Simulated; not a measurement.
# What wPBEh and ωB97X cost for C5H8O2

C5H8O2 (SMILES O=C1CCCCO1) has 15 atoms, and is taken here as neutral and with spin multiplicity 3, which need not be its ground state. A run at the ωB97X/cc-pVTZ level (322 basis functions) needed 7.0 s, on one NVIDIA H100 GPU and 2 threads of an AMD EPYC 7R13 (Zen 3). Every run below took under ten seconds.

Neighbour distances: C–O 1.20 to 1.43 Å, C–C 1.51 to 1.52 Å, C–H 1.09 to 1.10 Å. Single points, computed with an electronic-structure code. Settings: unrestricted. Each one ran with one NVIDIA H100 GPU and 2 threads of an AMD EPYC 7R13 (Zen 3).
- wPBEh (def2-TZVPD, 337 functions; scalar-relativistic; also forces): 7.5 s; energy −345.56341 hartree, dipole 3.09 D
- ωB97X (cc-pVTZ, 322 functions): 7.0 s; energy −345.64887 hartree

No ratio is drawn from the two times, since the runs differ in settings.

The ωB97X/cc-pVTZ run was launched with `dft run in.yaml --threads 2 --pin off --events-out ev --progress --plain --max-ram 22528MiB --backend cuda --devices 0, --max-vram 18GiB`.

Each time is the wall time of a single run on a host shared with other jobs, which makes it rough. Other jobs may have used the GPU too. The program was a development build of December 2026, and later builds may differ in speed. Unless noted, its times include a search for a lower state from other starts. Results belong to these settings; their convergence is not shown here.
